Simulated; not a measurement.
# C4H6B2O at 2 levels of theory: results, times and hardware

C4H6B2O (SMILES BC1=CC(O)=CB1) has 13 atoms, and is taken here as neutral and with spin multiplicity 1. A run at the r²SCAN-D4/def2-SVP level (128 basis functions) finished in 1.2 s, on 2 threads of an Intel Xeon 6975P-C (Granite Rapids). Every run below took under ten seconds.

Neighbour distances include: C–O 1.34 Å, C–C 1.35 to 1.48 Å, B–C 1.54 to 1.61 Å, O–H 0.97 Å. Single points, computed with an electronic-structure code. Each one ran with 2 threads of an Intel Xeon 6975P-C (Granite Rapids).

| Method | Basis | Energy (hartree) | HOMO–LUMO gap (eV) | Wall time | Notes |
| --- | --- | --- | --- | --- | --- |
| r²SCAN-D4 | def2-SVP (128 functions) | −280.50813 | 1.97 | 1.2 s | no search from other starts |
| HF | STO-3G (41 functions) | −275.62046 | – | 0.18 s |  |

No cost ratio is given, since the runs differ in settings.

The r²SCAN-D4/def2-SVP run was launched with `dft run input.yaml --threads 2 --pin off --max-ram 5220MiB --events-out events.jsonl --progress --plain --runs-dir runs`.

Each time is the wall time of a single run on a shared host, where other jobs can slow it. The program was a development build of December 2026, and later builds may differ in speed. Unless noted, its times include a search for a lower state from other starts. The results hold for the settings shown, and need not be converged.
